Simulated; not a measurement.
# What PBEsol and r²SCAN cost for K3P

The system is a crystal of composition K3P. A relaxation of cell and atoms at the r²SCAN+rVV10 level (4 atoms, 6×6×6 k mesh) finished in 2.7 min, on 2 threads of an AMD EPYC 7R13 (Zen 3).

Starting cell: 4 atoms, space group Imm2, edges of 5.997 Å, angles of 129°, 89.9° and 111.9°, 36.81 Å³ per atom. Relaxation of cell and atoms, computed with an electronic-structure code. Settings: plane waves to 500 eV with PAW; a 6×6×6 k mesh; no spin polarisation. r²SCAN+rVV10 took 2.7 min on 2 threads of an AMD EPYC 7R13 (Zen 3). Result: relaxed volume 30.05 Å³/atom, gap 1.51 eV.

Starting cell: 16 atoms, space group P1, edges of 11.903, 6.006 and 12.223 Å, angles of 128.9°, 89.7° and 112°, 37.36 Å³ per atom. Relaxation of cell and atoms, run with an electronic-structure code. Further output: fields on a grid. Settings: plane waves to 420 eV with PAW; a 2×4×2 k mesh; no spin polarisation. PBEsol took 75 s on one NVIDIA H100 GPU and 2 threads of an AMD EPYC 7R13 (Zen 3). Result: relaxed volume 34.19 Å³/atom, gap 0.25 eV.

The r²SCAN+rVV10 run was launched with `dft run input.yaml --threads 2 --pin off --max-ram 20275MiB --backend cpu --events-out ev --progress --plain --runs-dir out`.

Each time is the wall time of a single run on a shared host, where other jobs can slow it. Other jobs may have used the GPU too. The program was a development build of December 2026, and later builds may differ in speed. Gaps are read on the k mesh, which can miss the band edges. Results belong to these settings; their convergence is not shown here.
